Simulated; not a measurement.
# Timings for CH2LiSi: r²SCAN and CCSD(T)

CH2LiSi (SMILES [Li][Si+]=C) has 5 atoms, and is taken here with a charge of +1 and with spin multiplicity 3, which need not be its ground state. A run at the CCSD(T)/def2-TZVPP level (120 basis functions) took 7.2 s, on 1 thread of an AMD EPYC 9R45 (Zen 5). Every run below took under ten seconds.

Neighbour distances: Si–C 1.84 Å, Li–Si 2.62 Å, C–H 1.10 Å. Single point, run with an electronic-structure code. Settings: def2-TZVPP (120 functions); unrestricted. CCSD(T) (6 frozen orbitals) took 7.2 s on 1 thread of an AMD EPYC 9R45 (Zen 5). Result: energy −335.44948 hartree, correlation energy −0.29329 hartree.

Another geometry was used too. Neighbour distances: Si–C 1.75 Å, Li–Si 2.56 Å, C–H 1.08 Å. Single point, computed with an electronic-structure code. Settings: def2-SVP (51 functions); unrestricted; no search from other starts. r²SCAN-D4 took 0.70 s on 1 thread of an AMD EPYC 9R45 (Zen 5). Result: energy −335.79255 hartree.

The CCSD(T)/def2-TZVPP run was launched with `dft run input.yaml --threads 1 --pin off --max-ram 2610MiB --events-out events.jsonl --progress --plain --runs-dir runs`.

Times are wall-clock times, each measured once on a shared host, where other jobs can slow it. The program was a development build of December 2026, and later builds may differ in speed. Unless noted, its times include a search for a lower state from other starts. The results hold for the settings shown, and need not be converged.
